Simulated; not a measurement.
# C2H2AlP at 2 levels of theory: results, times and hardware

C2H2AlP (SMILES [Al][C]#CP) has 6 atoms, and is taken here as neutral and with spin multiplicity 1. A run at the r²SCAN-D4/def2-SVP level (74 basis functions) needed 1.9 s, on 1 thread of an Arm Neoverse V1.

Neighbour distances: C–P 1.77 Å, Al–C 1.97 Å, C–C 1.23 Å, P–H 1.40 Å. Single points, run with an electronic-structure code. Hardware for each run: 1 thread of an Arm Neoverse V1.

| Method | Basis | Energy (hartree) | Wall time | Notes |
| --- | --- | --- | --- | --- |
| r²SCAN-D4 | def2-SVP (74 functions) | −660.75825 | 1.9 s | no search from other starts |
| HF | STO-3G (30 functions) | −651.79177 | 0.14 s |  |

No ratio is drawn from the two times, since the runs differ in settings.

The r²SCAN-D4/def2-SVP run was launched with `dft run input.yaml --threads 1 --pin off --max-ram 2610MiB --events-out events.jsonl --progress --plain --runs-dir runs`.

Times are wall-clock times, each measured once on a shared host, where other jobs can slow it. The program was a development build of December 2026, and later builds may differ in speed. Unless noted, its times include a search for a lower state from other starts. Results belong to these settings; their convergence is not shown here.
